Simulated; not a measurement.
# C2H6InN: results and run times by method

C2H6InN (SMILES C1=[NH+][InH2-][CH2]1) has 10 atoms, and is taken here as neutral and with spin multiplicity 1. A run at the CCSD(T)/def2-SVP level (98 basis functions) finished in 11 s, on 2 threads of an Arm Neoverse V1. Every run below took under a minute.

Neighbour distances include: In–N 2.43 Å, In–C 2.24 Å, C–N 1.28 Å, C–C 1.48 Å. Single points, computed with an electronic-structure code. Settings: core potential. Each one ran with 2 threads of an Arm Neoverse V1.
- MP2 (def2-TZVPP, 227 functions; 7 frozen orbitals): 6.0 s; energy −323.73478 hartree, correlation energy −0.83556 hartree
- CCSD(T) (def2-SVP, 98 functions; 7 frozen orbitals): 11 s; energy −323.34107 hartree, correlation energy −0.60029 hartree

No ratio is drawn from the two times, since the runs differ in settings.

The CCSD(T)/def2-SVP run was launched with `dft run input.yaml --threads 2 --pin off --max-ram 5220MiB --events-out events.jsonl --progress --plain --runs-dir runs`.

Times are wall-clock times, each measured once on a host shared with other jobs, which makes it rough. The program was a development build of December 2026, and later builds may differ in speed. Unless noted, its times include a search for a lower state from other starts. Results belong to these settings; their convergence is not shown here.
